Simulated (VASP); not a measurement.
In3Ga9As6P6: results and run times by method

The system is an interface cell of composition In3Ga9As6P6. A run at the r²SCAN level (24 atoms, 6×6×1 k mesh) took 74 min in VASP, with 1 MPI rank on an Intel Xeon.

Cell: 24 atoms, edges of 3.997, 3.997 and 33.918 Å, angles of 90°. Single points with forces and stress, run with VASP 6.6.1. Settings: a 6×6×1 k mesh; no spin polarisation.

Method  Basis                            Gap (eV)  Largest force (eV/Å)  Wall time  Hardware                      Notes
PBE     PAW (As, Ga_d, In_d, P), 400 eV  0.71      0.042                 13 min     1 MPI rank, Intel Xeon        also fields on a grid
PBEsol  PAW (As, Ga_d, In_d, P), 400 eV  0.64      0.017                 12 min     1 MPI rank, AMD EPYC (Zen 5)  also fields on a grid
r²SCAN  PAW (As, Ga_d, In_d, P), 440 eV  1.16      0.023                 74 min     1 MPI rank, Intel Xeon

No ratio to PBE is drawn for r²SCAN, since the runs differ in settings. The time of r²SCAN includes a first step with PBE, which took 14 min.

Each step of the r²SCAN run was launched with:
    mpirun -np 1 vasp_std > vasp.out

Times are wall-clock times, each measured once on a shared host, where other jobs can slow it. Gaps lie between the cell's highest filled and lowest empty level on the k mesh. Results belong to these settings; their convergence is not shown here.
